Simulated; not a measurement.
Timings for C2H6LiO: PBE, CCSD(T) and more

C2H6LiO has 10 atoms, and is taken here with a charge of +1 and with spin multiplicity 1. A run at the CCSD(T)/def2-TZVPPD level (238 basis functions) needed 71 s, on 4 threads of an Arm Neoverse V1. Every run below took under five minutes.

Neighbour distances: C–O 1.43 Å, Li–O 1.79 Å, C–H 1.09 Å. Single points, run with an electronic-structure code. Each one ran with 4 threads of an Arm Neoverse V1.

Method     Basis                        Energy (hartree)  Correlation energy (hartree)  HOMO–LUMO gap (eV)  Wall time  Notes
PBE-D4     def2-TZVPPD (238 functions)  −162.21274        –                             –                   1.7 s
revPBE-D4  def2-TZVPPD (238 functions)  −162.39320        –                             –                   1.8 s
B97M-V     def2-TZVPPD (238 functions)  −162.43257        –                             –                   7.5 s
r²SCAN-D4  def2-TZVPPD (238 functions)  −162.33763        –                             –                   3.3 s
HF         STO-3G (26 functions)        −159.39043        –                             –                   0.10 s
HSE06-D4   def2-TZVPPD (238 functions)  −162.22367        –                             –                   2.2 s
PBE0-D4    def2-TZVPPD (238 functions)  −162.23339        –                             7.87                1.9 s
ωB97M-V    def2-TZVPPD (238 functions)  −162.34808        –                             –                   7.0 s
B2PLYP     def2-TZVPPD (238 functions)  −162.30095        –                             –                   4.6 s      3 frozen orbitals
MP2        def2-QZVPPD (425 functions)  −162.10693        −0.66712                      –                   15 s       3 frozen orbitals
CCSD(T)    def2-TZVPPD (238 functions)  −162.11652        −0.68448                      –                   71 s       3 frozen orbitals

On like hardware and at like settings, ωB97M-V/def2-TZVPPD took about 4.1 times as long as PBE-D4/def2-TZVPPD, B2PLYP/def2-TZVPPD about 2.7 times and CCSD(T)/def2-TZVPPD about 41 times. No ratio to PBE-D4/def2-TZVPPD is drawn for MP2/def2-QZVPPD, since the runs differ in settings.

The CCSD(T)/def2-TZVPPD run was launched with:
    dft run in.yaml --threads 4 --pin off --events-out ev --progress --plain --max-ram 9574MiB

Each time is the wall time of a single run on a shared host, where other jobs can slow it. The program was a development build of December 2026, and later builds may differ in speed. Unless noted, its times include a search for a lower state from other starts. The results hold for the settings shown, and need not be converged.
